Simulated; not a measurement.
# What PBE and HSE06 cost for GaPO4

The system is a crystal of composition GaPO4. A run at the HSE06 level (6 atoms, 4×4×4 k mesh) needed 45 s, on 4 threads of an Arm Neoverse V2.

Cell: 6 atoms, space group I-4, edges of 5.077 Å, angles of 122.2°, 122.2° and 86.2°, 14.87 Å³ per atom. Single points with forces, stress and bands on a path, run with an electronic-structure code. Settings: no spin polarisation.
- PBE (plane waves to 420 eV with PAW; 8×8×8 mesh): 5.9 s on 4 threads of an Arm Neoverse V2; gap 4.93 eV, pressure 5.1 GPa, largest force 0.467 eV/Å
- r²SCAN (plane waves to 500 eV with PAW; 8×8×8 mesh): 12 s on 4 threads of an Arm Neoverse V2; gap 5.57 eV, pressure 0.0 GPa, largest force 0.004 eV/Å
- HSE06 (plane waves to 420 eV with PAW; 4×4×4 mesh): 45 s on 4 threads of an Arm Neoverse V2; gap 6.82 eV, pressure 0.0 GPa, largest force 0.215 eV/Å
- PBE0 (plane waves to 420 eV with PAW; 4×4×4 mesh; also fields on a grid): 63 s on 4 threads of an Arm Neoverse V1; gap 7.58 eV, pressure −0.1 GPa, largest force 0.216 eV/Å

No ratio to PBE is drawn for r²SCAN, HSE06 or PBE0, since the runs differ in hardware or settings.

Starting cell: 6 atoms, space group I-4, edges of 5.148 Å, angles of 121.9°, 121.9° and 86.7°, 15.58 Å³ per atom. Relaxations of cell and atoms, computed with an electronic-structure code. Further output: fields on a grid. Settings: a 6×6×6 k mesh; no spin polarisation. Each run used 4 threads of an Arm Neoverse V1.
- PBEsol (plane waves to 420 eV with PAW): 26 s; relaxed volume 15.04 Å³/atom, gap 4.80 eV
- r²SCAN (plane waves to 500 eV with PAW): 45 s; relaxed volume 14.87 Å³/atom, gap 5.57 eV

No ratio is drawn from the two times, since the runs differ in settings.

The HSE06 run was launched with `dft run input.yaml --threads 4 --pin off --max-ram 4608MiB --backend cpu --events-out ev --progress --plain --runs-dir out`.

Times are wall-clock times, each measured once on a shared host, where other jobs can slow it. The times of the program are those of a development build of December 2026. Gaps are read on the k mesh, which can miss the band edges. The results hold for the settings shown, and need not be converged.
